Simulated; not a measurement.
# Timings for CH8ClPSi2: HF and r²SCAN

CH8ClPSi2 (SMILES C[SiH2][SiH](P)Cl) has 13 atoms, and is taken here as neutral and with spin multiplicity 1. A run at the r²SCAN-D4/def2-SVP level (126 basis functions) finished in 3.0 s, on 2 threads of an Intel Xeon at 2.7 GHz.

Neighbour distances include: Si–Cl 2.04 Å, Si–P 2.25 Å, Si–Si 2.34 Å, Si–C 1.90 Å. Single points, run with an electronic-structure code. Each one ran with 2 threads of an Intel Xeon at 2.7 GHz.

| Method | Basis | Energy (hartree) | Wall time | Notes |
| --- | --- | --- | --- | --- |
| r²SCAN-D4 | def2-SVP (126 functions) | −1422.91801 | 3.0 s | no search from other starts |
| HF | STO-3G (49 functions) | −1404.86658 | 0.49 s |  |

No cost ratio is given, since the runs differ in settings.

The r²SCAN-D4/def2-SVP run was launched with `dft run input.yaml --threads 2 --pin off --max-ram 4350MiB --events-out events.jsonl --progress --plain --runs-dir runs`.

Each time is the wall time of a single run on a host shared with other jobs, which makes it rough. The program was a development build of December 2026, and later builds may differ in speed. Unless noted, its times include a search for a lower state from other starts. Results belong to these settings; their convergence is not shown here.
